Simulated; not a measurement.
# C3H4F: results and run times by method

C3H4F (SMILES C=C([CH2-])F) has 8 atoms, and is taken here with a charge of −1 and with spin multiplicity 3, which need not be its ground state. A run at the PBE0/def2-TZVPD level (187 basis functions) took 32 s, on 2 threads of an Arm Neoverse N1. Every run below took under a minute.

Neighbour distances: C–F 1.41 Å, C–C 1.39 Å, C–H 1.09 Å. Single point, run with an electronic-structure code. Settings: def2-TZVPD (187 functions); unrestricted. PBE0 took 32 s on 2 threads of an Arm Neoverse N1. Result: energy −216.29199 hartree.

Another geometry was used too. Neighbour distances: C–F 1.41 Å, C–C 1.37 Å, C–H 1.08 Å. Single point, run with an electronic-structure code. Settings: def2-SVPD (115 functions); unrestricted; no search from other starts. r²SCAN-D4 took 11 s on 2 threads of an Arm Neoverse N1. Result: energy −216.16391 hartree.

The PBE0/def2-TZVPD run was launched with `dft run input.yaml --threads 2 --pin off --max-ram 4350MiB --events-out events.jsonl --progress --plain --runs-dir runs`.

Each time is the wall time of a single run on a shared host, where other jobs can slow it. The times of the program are those of a development build of December 2026. Unless noted, its times include a search for a lower state from other starts. The results hold for the settings shown, and need not be converged.
